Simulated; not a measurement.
The cost of calculations on Al31SbN32

The system is a supercell of composition Al31SbN32 with a charge of −1 per cell. A run at the HSE06 level (64 atoms, 1×1×1 shifted k mesh) finished in 3.8 min, on 7 threads of an Arm Neoverse V2. Every run below took under five minutes.

Starting cell: 64 atoms, edges of 8.755 Å, angles of 90°, 10.49 Å³ per atom. Relaxation of the atoms, computed with an electronic-structure code. Further output: populations. Settings: plane waves to 420 eV with PAW; a 1×1×1 shifted k mesh; spin-polarised; symmetry off. PBEsol took 84 s on 7 threads of an Arm Neoverse V2. Result: gap 0.42 eV, net moment 1.00 μB.

Cell: 64 atoms, edges of 8.755 Å, angles of 90°, 10.49 Å³ per atom. Its atoms' positions may differ from those above. Single point with forces, populations and analysis of states, computed with an electronic-structure code. Settings: plane waves to 420 eV with PAW; a 1×1×1 shifted k mesh; spin-polarised; symmetry off. HSE06 took 3.8 min on 7 threads of an Arm Neoverse V2. Result: gap 1.27 eV, largest force 0.344 eV/Å, net moment 1.00 μB.

The HSE06 run was launched with:
    dft run in.yaml --threads 7 --pin off --max-ram 13300MiB --runs-dir r --events-out ev --progress --plain

Times are wall-clock times, each measured once on a host shared with other jobs, which makes it rough. The program was a development build of December 2026, and later builds may differ in speed. With spin, its times can include a search for a lower state. Gaps lie between the cell's highest filled and lowest empty level on the k mesh. The 1×1×1 mesh is coarse, and a denser one would cost more. The results hold for the settings shown, and need not be converged.
